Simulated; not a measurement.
# C3H8As: results and run times by method

C3H8As has 12 atoms, and is taken here as neutral and with spin multiplicity 2. A run at the CCSD(T)/def2-SVP level (114 basis functions) took 20 s, on 8 threads of an Arm Neoverse V1. Every run below took under a minute.

Neighbour distances: C–As 1.95 Å, C–C 1.50 Å, As–H 1.53 to 1.55 Å, C–H 1.10 to 1.11 Å. Single points, computed with an electronic-structure code. Settings: def2-SVP (114 functions); unrestricted. Each one ran with 8 threads of an Arm Neoverse V1.

| Method | Energy (hartree) | Correlation energy (hartree) | Wall time | Notes |
| --- | --- | --- | --- | --- |
| BLYP | −2354.54172 | – | 1.0 s |  |
| PBE | −2354.07058 | – | 1.1 s |  |
| r²SCAN | −2354.50308 | – | 2.5 s |  |
| HF | −2352.04636 | – | 0.77 s |  |
| B3LYP | −2354.62735 | – | 1.4 s |  |
| PBE0-D4 | −2354.17133 | – | 1.5 s |  |
| ωB97M-V | −2354.36972 | – | 6.0 s |  |
| B2PLYP | −2354.04532 | – | 1.9 s | 12 frozen orbitals |
| MP2 | −2352.69212 | −0.64576 | 0.97 s | 12 frozen orbitals |
| RPA@PBE | −2353.07631 | −1.07326 | 2.1 s | 12 frozen orbitals |
| CCSD(T) | −2352.76716 | −0.72080 | 20 s | 12 frozen orbitals |

No ratio to PBE is drawn for the higher levels, because of different settings or searches for a lower state. MP2 gives 90 % of the correlation energy of CCSD(T).

The CCSD(T) run was launched with `dft run input.yaml --threads 8 --pin off --max-ram 17400MiB --events-out events.jsonl --progress --plain --runs-dir runs`.

Times are wall-clock times, each measured once on a host shared with other jobs, which makes it rough. The times of the program are those of a development build of December 2026. Unless noted, its times include a search for a lower state from other starts. Results belong to these settings; their convergence is not shown here.
